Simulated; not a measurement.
# How long does CCSD(T) take for C2H4AlO?

C2H4AlO (SMILES C=[CH][Al][OH]) has 8 atoms, and is taken here as neutral and with spin multiplicity 2. A run at the CCSD(T)/def2-SVP level (80 basis functions) took 17 s, on 2 threads of an Intel Xeon at 2.5 GHz (Skylake/Cascade Lake). Every run below took under a minute.

Neighbour distances include: Al–O 1.72 Å, Al–C 1.97 Å, C–C 1.34 Å, O–H 0.96 Å. Single points, run with an electronic-structure code. Settings: unrestricted. Each one ran with 2 threads of an Intel Xeon at 2.5 GHz (Skylake/Cascade Lake).

| Method | Basis | Energy (hartree) | Correlation energy (hartree) | Dipole (D) | Wall time | Notes |
| --- | --- | --- | --- | --- | --- | --- |
| PBE0 | def2-TZVPD (193 functions) | −396.04024 | – | 0.86 | 14 s | also forces |
| MP2 | def2-TZVPP (191 functions) | −395.54029 | −0.61626 | – | 20 s | 8 frozen orbitals |
| CCSD(T) | def2-SVP (80 functions) | −395.19718 | −0.54583 | – | 17 s | 8 frozen orbitals |

No ratio to PBE0/def2-TZVPD is drawn for MP2/def2-TZVPP or CCSD(T)/def2-SVP, since the runs differ in settings.

Another geometry was used too. Neighbour distances include: Al–O 1.65 Å, Al–C 2.03 Å, C–C 1.33 Å, O–H 0.95 Å. Single point, computed with an electronic-structure code. Settings: def2-SVP (80 functions); unrestricted; no search from other starts. r²SCAN-D4 took 3.6 s on 2 threads of an Intel Xeon at 2.5 GHz (Skylake/Cascade Lake). Result: energy −395.94374 hartree.

The CCSD(T)/def2-SVP run was launched with `dft run input.yaml --threads 2 --pin off --max-ram 4350MiB --events-out events.jsonl --progress --plain --runs-dir runs`.

Times are wall-clock times, each measured once on a host shared with other jobs, which makes it rough. The times of the program are those of a development build of December 2026. Unless noted, its times include a search for a lower state from other starts. The results hold for the settings shown, and need not be converged.
